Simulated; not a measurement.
The cost of calculations on GdN

The system is a slab of composition GdN. A run at the r²SCAN level (2 atoms, 12×12×1 k mesh) took 33 s, on 2 threads of an Intel Xeon 6975P-C (Granite Rapids).

Cell: 2 atoms, edges of 3.335, 3.335 and 28.000 Å, angles of 90°. Single points with forces, stress, bands on a path, populations and fields on a grid, computed with an electronic-structure code. Settings: a 12×12×1 k mesh; spin-polarised.

Method      Basis        Gap (eV)  Net moment (μB)  Wall time  Hardware                                         Notes
PBE-D3(BJ)  PAW, 420 eV  none      7.00             67 s       2 threads, Intel Xeon Platinum 8375C (Ice Lake)  also DOS and Bader charges
r²SCAN      PAW, 500 eV  none      7.00             33 s       2 threads, Intel Xeon 6975P-C (Granite Rapids)

No ratio is drawn from the two times, since the runs differ in hardware and settings.

The r²SCAN run was launched with:
    dft run input.yaml --threads 2 --pin off --max-ram 4096MiB --backend cpu --events-out ev --progress --plain --runs-dir out

Times are wall-clock times, each measured once on a host shared with other jobs, which makes it rough. The times of the program are those of a development build of December 2026. With spin, its times can include a search for a lower state. Some runs may not have reached the lowest state. Results belong to these settings; their convergence is not shown here.
